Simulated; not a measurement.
# What PBE and CCSD(T) cost for SiNHO

SiNHO (SMILES N#[Si]O) has 4 atoms, and is taken here as neutral and with spin multiplicity 1. A run at the CCSD(T)/def2-TZVPP level (118 basis functions) finished in 21 s, on 1 thread of an Intel Xeon at 2.5 GHz (Skylake/Cascade Lake). Every run below took under a minute.

Neighbour distances: Si–O 1.64 Å, Si–N 1.57 Å, O–H 0.97 Å. Single points, run with an electronic-structure code. Hardware for each run: 1 thread of an Intel Xeon at 2.5 GHz (Skylake/Cascade Lake).

| Method | Basis | Energy (hartree) | Correlation energy (hartree) | HOMO–LUMO gap (eV) | Dipole (D) | Wall time | Notes |
| --- | --- | --- | --- | --- | --- | --- | --- |
| PBE0 | def2-TZVPD (129 functions) | −419.77779 | – | 4.28 | 5.20 | 5.4 s | also forces |
| CCSD(T) | def2-TZVPP (118 functions) | −419.38168 | −0.60836 | – | – | 21 s | 7 frozen orbitals |

No cost ratio is given, since the runs differ in settings.

Neighbour distances at the start: Si–O 1.58 Å, Si–N 1.56 Å, O–H 0.95 Å. Geometry optimisations, computed with an electronic-structure code.

| Method | Basis | Energy (hartree) | Dipole (D) | Wall time | Hardware | Notes |
| --- | --- | --- | --- | --- | --- | --- |
| PBE-D4 | cc-pVDZ (51 functions) | −419.70218 | 4.33 | 24 s | 1 thread, Intel Xeon at 2.5 GHz (Skylake/Cascade Lake) | unrestricted |
| PBE0 | def2-SVP (51 functions) | −419.50645 | 5.01 | 11 s | 1 thread, Arm Neoverse N1 | no search from other starts |

No cost ratio is given, since the runs differ in hardware and settings.

Neighbour distances: Si–O 1.58 Å, Si–N 1.56 Å, O–H 0.95 Å. Single point, run with an electronic-structure code. Settings: def2-SVP (51 functions); no search from other starts. r²SCAN-D4 took 1.4 s on 1 thread of an Intel Xeon at 2.5 GHz (Skylake/Cascade Lake). Result: energy −419.68371 hartree.

The CCSD(T)/def2-TZVPP run was launched with `dft run input.yaml --threads 1 --pin off --max-ram 2610MiB --events-out events.jsonl --progress --plain --runs-dir runs`.

Each time is the wall time of a single run on a shared host, where other jobs can slow it. The program was a development build of December 2026, and later builds may differ in speed. Unless noted, its times include a search for a lower state from other starts. Results belong to these settings; their convergence is not shown here.
